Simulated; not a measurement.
# What BLYP and B3LYP cost for Si2H6O3

Si2H6O3 has 11 atoms, and is taken here with a charge of +1 and with spin multiplicity 2. A run at the B3LYP-D3(BJ)/aug-pcseg-2 level (376 basis functions) took 20 s, on 4 threads of an Arm Neoverse V2. Every run below took under a minute.

Neighbour distances: Si–Si 2.35 Å, Si–O 1.65 to 1.66 Å, Si–H 1.49 Å, O–H 0.96 Å. Single point with forces, computed with an electronic-structure code. Settings: def2-TZVP (203 functions); restricted open-shell. BLYP took 7.0 s on 4 threads of an Arm Neoverse V2. Result: energy −808.13474 hartree.

Another geometry was used too. Neighbour distances: Si–Si 2.39 Å, Si–O 1.47 to 2.00 Å, Si–H 1.31 to 1.38 Å, O–H 0.93 to 1.03 Å. No bond of normal length joins Si2H5O3 and H, which come within 2.00 Å. The geometry need not be a minimum. Single point with forces, computed with an electronic-structure code. Settings: aug-pcseg-2 (376 functions); unrestricted. B3LYP-D3(BJ) took 20 s on 4 threads of an Arm Neoverse V2. Result: energy −808.12697 hartree.

The B3LYP-D3(BJ)/aug-pcseg-2 run was launched with `dft run in.yaml --threads 4 --pin off --events-out ev --progress --plain --max-ram 10444MiB`.

Each time is the wall time of a single run on a shared host, where other jobs can slow it. The times of the program are those of a development build of December 2026. Unless noted, its times include a search for a lower state from other starts. Results belong to these settings; their convergence is not shown here.
